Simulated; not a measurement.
# Timings for AgInSe2: r²SCAN and HSE06

The system is a periodic cell of composition AgInSe2. A run at the HSE06 level (64 atoms, 1×1×1 k mesh) took 54 s, on one NVIDIA H100 GPU and 11 threads of an AMD EPYC 7R13 (Zen 3). Every run below took under a minute.

Cell: 64 atoms, edges of 12.123, 12.123 and 11.881 Å, angles of 90°, 27.28 Å³ per atom. Single points with forces, populations and analysis of states, computed with an electronic-structure code. Settings: a 1×1×1 k mesh; no spin polarisation. Each one ran with one NVIDIA H100 GPU and 11 threads of an AMD EPYC 7R13 (Zen 3).
- r²SCAN (plane waves to 500 eV with PAW): 7.5 s; gap 0.34 eV, largest force 0.404 eV/Å
- HSE06 (plane waves to 420 eV with PAW): 54 s; gap 0.90 eV, largest force 0.509 eV/Å

No cost ratio is given, since the runs differ in settings.

The HSE06 run was launched with `dft run in.yaml --threads 11 --pin off --max-ram 154850MiB --runs-dir r --events-out ev --progress --plain --backend cuda --devices 0, --max-vram 75GiB`.

Each time is the wall time of a single run on a host shared with other jobs, which makes it rough. Other jobs may have used the GPU too. The program was a development build of December 2026, and later builds may differ in speed. Gaps are read on the k mesh, which can miss the band edges. The results hold for the settings shown, and need not be converged.
